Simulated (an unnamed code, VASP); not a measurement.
# Sr6Zr4Ti2O18: results and run times by method

The system is an interface cell of composition Sr6Zr4Ti2O18. A run at the HSE06 level (30 atoms, 4×4×1 k mesh) took 12 s in the unnamed code, on one NVIDIA GB200 GPU and 8 threads of an Arm Neoverse V2.

Cell: 30 atoms, edges of 3.891, 3.891 and 24.803 Å, angles of 90°. Single point with forces, populations and analysis of states, computed with the unnamed code. Settings: plane waves to 420 eV with PAW; a 4×4×1 k mesh; no spin polarisation. HSE06 took 12 s on one NVIDIA GB200 GPU and 8 threads of an Arm Neoverse V2. Result: gap 3.40 eV, largest force 0.180 eV/Å.

The cell is the same as above. Single point with forces, stress and fields on a grid, run with VASP 6.6.1. Settings: plane waves to 520 eV with PAW (O, Sr_sv, Ti_sv, Zr_sv); a 5×5×1 k mesh; no spin polarisation. PBEsol result: gap 1.91 eV, largest force 0.028 eV/Å.

The HSE06 run was launched with `dft run in.yaml --threads 8 --pin off --max-ram 118750MiB --runs-dir r --events-out ev --progress --plain --backend cuda --devices 0, --max-vram 170GiB`.

Times are wall-clock times, each measured once on a host shared with other jobs, which makes it rough. Other jobs may have used the GPU too. The unnamed code was a development build of December 2026, and later builds may differ in speed. Gaps lie between the cell's highest filled and lowest empty level on the k mesh. The results hold for the settings shown, and need not be converged.
